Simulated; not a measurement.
# Timings for C4H6N2O2: HF and r²SCAN

C4H6N2O2 (SMILES COc1nc(C)no1) has 14 atoms, and is taken here as neutral and with spin multiplicity 1. A run at the r²SCAN-D4/def2-SVP level (142 basis functions) took 1.4 s, on 4 threads of an Arm Neoverse V2. Every run below took under ten seconds.

Neighbour distances include: N–O 1.38 Å, C–O 1.31 to 1.42 Å, C–N 1.30 to 1.37 Å, C–C 1.48 Å. Single points, computed with an electronic-structure code. Each run used 4 threads of an Arm Neoverse V2.
- r²SCAN-D4 (def2-SVP, 142 functions; no search from other starts): 1.4 s; energy −415.40735 hartree
- HF (STO-3G, 46 functions): 0.16 s; energy −408.26168 hartree

No cost ratio is given, since the runs differ in settings.

The r²SCAN-D4/def2-SVP run was launched with `dft run input.yaml --threads 4 --pin off --max-ram 7830MiB --events-out events.jsonl --progress --plain --runs-dir runs`.

Times are wall-clock times, each measured once on a shared host, where other jobs can slow it. The times of the program are those of a development build of December 2026. Unless noted, its times include a search for a lower state from other starts. The results hold for the settings shown, and need not be converged.
